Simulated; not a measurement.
# Ti6BSi16: results and run times by method

The system is a supercell of composition Ti6BSi16. A run at the r²SCAN level (23 atoms, 5×3×3 k mesh) needed 9.2 s, on one NVIDIA H100 GPU and 2 threads of an AMD EPYC 7R13 (Zen 3).

Cell: 23 atoms, edges of 5.950, 9.814 and 9.568 Å, angles of 75.7°, 53.1° and 51.2°, 14.80 Å³ per atom. Single points with forces, run with an electronic-structure code. Settings: a 5×3×3 k mesh; no spin polarisation. Each one ran with one NVIDIA H100 GPU and 2 threads of an AMD EPYC 7R13 (Zen 3).
- LDA (plane waves to 420 eV with PAW (an earlier set)): 5.3 s; no gap, largest force 0.210 eV/Å
- PBEsol (plane waves to 420 eV with PAW (an earlier set)): 7.0 s; no gap, largest force 0.099 eV/Å
- r²SCAN (plane waves to 500 eV with PAW (an earlier set)): 9.2 s; no gap, largest force 0.176 eV/Å

No ratio to LDA is drawn for r²SCAN, since the runs differ in settings.

Each time is the wall time of a single run on a host shared with other jobs, which makes it rough. Other jobs may have used the GPU too. The program was a development build of December 2026, and later builds may differ in speed. The results hold for the settings shown, and need not be converged.
